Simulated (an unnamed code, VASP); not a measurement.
How long does r²SCAN take for PtPd2Sb2?

The system is a crystal of composition PtPd2Sb2. A relaxation of cell and atoms at the r²SCAN+rVV10 level (10 atoms, 4×4×4 k mesh) needed 5.1 min in the unnamed code, on 4 threads of an Arm Neoverse V1.

Starting cell: 10 atoms, space group Cmcm, edges of 7.052, 7.052 and 5.220 Å, angles of 90°, 90° and 132.5°, 19.14 Å³ per atom. Relaxation of cell and atoms, computed with the unnamed code. Settings: plane waves to 500 eV with PAW; a 4×4×4 k mesh; no spin polarisation. r²SCAN+rVV10 took 5.1 min on 4 threads of an Arm Neoverse V1. Result: relaxed volume 20.48 Å³/atom, no gap.

The cell is the same as at the start above. Single point with forces, stress and fields on a grid, run with VASP 6.6.1. Settings: plane waves to 500 eV with PAW (Pd, Pt, Sb); a 4×4×4 k mesh; no spin polarisation; PBEsol. Result: no gap, pressure −0.1 GPa, largest force 0.009 eV/Å.

The r²SCAN+rVV10 run was launched with:
    dft run input.yaml --threads 4 --pin off --max-ram 4608MiB --backend cpu --events-out ev --progress --plain --runs-dir out

Each time is the wall time of a single run on a host shared with other jobs, which makes it rough. The unnamed code was a development build of December 2026, and later builds may differ in speed. The results hold for the settings shown, and need not be converged.
